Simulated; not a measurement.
# Ti2NbB3I: results and run times by method

The system is a crystal of composition Ti2NbB3I. A run at the r²SCAN level (7 atoms, 12×12×4 k mesh) took 61 s, on 1 thread of an Intel Xeon Platinum 8259CL (Cascade Lake). Every run below took under five minutes.

Starting cell: 7 atoms, space group P-6m2, edges of 4.579, 4.579 and 6.319 Å, angles of 90°, 90° and 120°, 16.39 Å³ per atom. Relaxation of cell and atoms, run with an electronic-structure code. Further output: populations. Settings: plane waves to 420 eV with PAW; a 3×3×2 k mesh; spin-polarised. PBE took 2.4 min on 1 thread of an Intel Xeon Platinum 8259CL (Cascade Lake). Result: relaxed volume 14.75 Å³/atom, no gap.

Another cell: 7 atoms, space group P-6m2, edges of 3.717, 3.717 and 8.639 Å, angles of 90°, 90° and 120°, 14.76 Å³ per atom. Single point with forces and stress, computed with an electronic-structure code. Settings: plane waves to 500 eV with PAW; a 12×12×4 k mesh; no spin polarisation. r²SCAN took 61 s on 1 thread of an Intel Xeon Platinum 8259CL (Cascade Lake). Result: no gap, pressure −0.5 GPa, largest force 0.239 eV/Å.

The r²SCAN run was launched with `dft run input.yaml --threads 1 --pin off --max-ram 2560MiB --backend cpu --events-out ev --progress --plain --runs-dir out`.

Each time is the wall time of a single run on a host shared with other jobs, which makes it rough. The program was a development build of December 2026, and later builds may differ in speed. The 3×3×2 mesh is coarse, and a denser one would cost more. Some runs may not have reached the lowest state. Results belong to these settings; their convergence is not shown here.
